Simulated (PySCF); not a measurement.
What revPBE and PBE0 cost for C7H12O

C7H12O (SMILES COCC1=CCCC1) has 20 atoms, and is taken here as neutral and with spin multiplicity 1. An NMR calculation at the PBE0/pcSseg-1 level (196 basis functions) finished in 60 s in PySCF, on 1 thread of an Arm Neoverse N1. Every run below took under five minutes.

Neighbour distances: C–O 1.41 Å, C–C 1.32 to 1.54 Å, C–H 1.08 to 1.10 Å. NMR calculations, computed with PySCF 2.14.0 (with in-house routines). Settings: density fitting. Hardware for each run: 1 thread of an Arm Neoverse N1.

Method  Basis                     Mean C shielding (ppm)  Mean H shielding (ppm)  HOMO–LUMO gap (eV)  Wall time  Notes
revPBE  STO-3G (52 functions)     169.9                   30.79                   4.77                11 s       continuum solvent, chloroform
PBE0    pcSseg-1 (196 functions)  113.6                   28.53                   7.33                60 s       also field gradients and fields on a grid
WP04    pcSseg-1 (196 functions)  100.6                   28.89                   6.39                48 s       continuum solvent, chloroform

No ratio to revPBE/STO-3G is drawn for PBE0/pcSseg-1 or WP04/pcSseg-1, since the runs differ in settings.

Times are wall-clock times, each measured once on a host shared with other jobs, which makes it rough. Results belong to these settings; their convergence is not shown here.
